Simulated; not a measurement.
# Timings for C4H7NO: r²SCANh and B2PLYP

C4H7NO has 13 atoms, and is taken here with a charge of +1 and with spin multiplicity 2. A run at the B2PLYP/def2-TZVP level (228 basis functions) needed 36 s, on 4 threads of an Arm Neoverse V2. Every run below took under a minute.

Neighbour distances include: C–O 1.35 to 1.48 Å, C–N 1.45 Å, C–C 1.31 to 1.50 Å, N–H 1.01 Å. Single points, run with an electronic-structure code. Settings: unrestricted. Hardware for each run: 4 threads of an Arm Neoverse V2.
- r²SCANh-D4 (def2-TZVPP, 284 functions): 49 s; energy −286.14873 hartree
- B2PLYP (def2-TZVP, 228 functions; 6 frozen orbitals; also forces): 36 s; energy −286.06526 hartree

No ratio is drawn from the two times, since the runs differ in settings.

The B2PLYP/def2-TZVP run was launched with `dft run in.yaml --threads 4 --pin off --events-out ev --progress --plain --max-ram 10444MiB`.

Each time is the wall time of a single run on a host shared with other jobs, which makes it rough. The program was a development build of December 2026, and later builds may differ in speed. Unless noted, its times include a search for a lower state from other starts. The results hold for the settings shown, and need not be converged.
